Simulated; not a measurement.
# BPNH7O at 2 levels of theory: results, times and hardware

BPNH7O (SMILES [BH3-][NH2+]PO) has 11 atoms, and is taken here as neutral and with spin multiplicity 1. A run at the r²SCAN-D4/def2-SVP level (95 basis functions) finished in 1.2 s, on 2 threads of an Arm Neoverse V2. Every run below took under ten seconds.

Neighbour distances include: P–O 1.65 Å, P–N 1.76 Å, B–N 1.69 Å, P–H 1.40 Å. Single points, run with an electronic-structure code. Each run used 2 threads of an Arm Neoverse V2.
- r²SCAN-D4 (def2-SVP, 95 functions; no search from other starts): 1.2 s; energy −500.04591 hartree
- HF (STO-3G, 31 functions): 0.10 s; energy −492.94651 hartree

No ratio is drawn from the two times, since the runs differ in settings.

The r²SCAN-D4/def2-SVP run was launched with `dft run input.yaml --threads 2 --pin off --max-ram 4350MiB --events-out events.jsonl --progress --plain --runs-dir runs`.

Times are wall-clock times, each measured once on a host shared with other jobs, which makes it rough. The program was a development build of December 2026, and later builds may differ in speed. Unless noted, its times include a search for a lower state from other starts. Results belong to these settings; their convergence is not shown here.
